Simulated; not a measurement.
# The cost of calculations on CH2GeSn

CH2GeSn has 5 atoms, and is taken here as neutral and with spin multiplicity 1. A run at the CCSD(T)/def2-TZVPP level (157 basis functions) needed 40 s, on 2 threads of an Intel Xeon Platinum 8259CL (Cascade Lake). Every run below took under a minute.

Neighbour distances include: Sn–Ge 2.94 Å, Sn–C 2.09 Å, Ge–C 1.88 Å, Sn–H 2.03 Å. Single points, run with an electronic-structure code. Settings: core potential. Hardware for each run: 2 threads of an Intel Xeon Platinum 8259CL (Cascade Lake).

| Method | Basis | Energy (hartree) | Correlation energy (hartree) | HOMO–LUMO gap (eV) | Dipole (D) | Wall time | Notes |
| --- | --- | --- | --- | --- | --- | --- | --- |
| PBE0 | def2-TZVPD (165 functions) | −2330.28425 | – | 4.18 | 1.26 | 5.7 s | also forces |
| CCSD(T) | def2-TZVPP (157 functions) | −2328.45954 | −0.74806 | – | – | 40 s | 14 frozen orbitals |

No cost ratio is given, since the runs differ in settings.

The CCSD(T)/def2-TZVPP run was launched with `dft run input.yaml --threads 2 --pin off --max-ram 4350MiB --events-out events.jsonl --progress --plain --runs-dir runs`.

Each time is the wall time of a single run on a host shared with other jobs, which makes it rough. The times of the program are those of a development build of December 2026. Unless noted, its times include a search for a lower state from other starts. The results hold for the settings shown, and need not be converged.
